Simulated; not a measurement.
# The cost of calculations on C2H6Cd

C2H6Cd has 9 atoms, and is taken here as neutral and with spin multiplicity 3, which need not be its ground state. A run at the PBE0-D4/def2-TZVP level (138 basis functions) needed 6.5 s, on 4 threads of an Arm Neoverse V1. Every run below took under a minute.

Neighbour distances: Cd–C 2.11 Å, C–H 1.09 Å. Single points, run with an electronic-structure code. Settings: def2-TZVP (138 functions); unrestricted; no search from other starts; core potential. Each run used 4 threads of an Arm Neoverse V1.
- PBE-D4 (started from an earlier run): 4.0 s; energy −247.30755 hartree
- r²SCAN-D4 (started from an earlier run): 19 s; energy −247.42303 hartree
- PBE0-D4: 6.5 s; energy −247.30578 hartree

No ratio to PBE-D4 is drawn for r²SCAN-D4 or PBE0-D4, because of different settings or a start from an earlier run.

The PBE0-D4 run was launched with `dft run in.yaml --threads 4 --pin off --events-out ev --progress --plain --max-ram 3916MiB`.

Times are wall-clock times, each measured once on a shared host, where other jobs can slow it. The times of the program are those of a development build of December 2026. The results hold for the settings shown, and need not be converged.
